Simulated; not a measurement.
# How long does PBE0 take for CH2Cl2Si2?

CH2Cl2Si2 (SMILES [Si]=C[SiH](Cl)Cl) has 7 atoms, and is taken here as neutral and with spin multiplicity 3, which need not be its ground state. A run at the PBE0/def2-TZVPD level (233 basis functions) took 2.7 min, on 1 thread of an Arm Neoverse V2. Every run below took under five minutes.

Neighbour distances: Si–Cl 2.07 to 2.16 Å, Si–C 1.75 to 1.79 Å, Si–H 1.48 Å, C–H 1.10 Å. Single point, run with an electronic-structure code. Settings: def2-TZVPD (233 functions); unrestricted. PBE0 took 2.7 min on 1 thread of an Arm Neoverse V2. Result: energy −1538.10154 hartree.

Another geometry was used too. Neighbour distances: Si–Cl 2.04 Å, Si–C 1.77 to 1.85 Å, Si–H 1.46 Å, C–H 1.09 Å. Single point, run with an electronic-structure code. Settings: def2-SVP (96 functions); unrestricted; no search from other starts. r²SCAN-D4 took 16 s on 1 thread of an Arm Neoverse V2. Result: energy −1538.02881 hartree.

The PBE0/def2-TZVPD run was launched with `dft run input.yaml --threads 1 --pin off --max-ram 2610MiB --events-out events.jsonl --progress --plain --runs-dir runs`.

Times are wall-clock times, each measured once on a shared host, where other jobs can slow it. The program was a development build of December 2026, and later builds may differ in speed. Unless noted, its times include a search for a lower state from other starts. The results hold for the settings shown, and need not be converged.
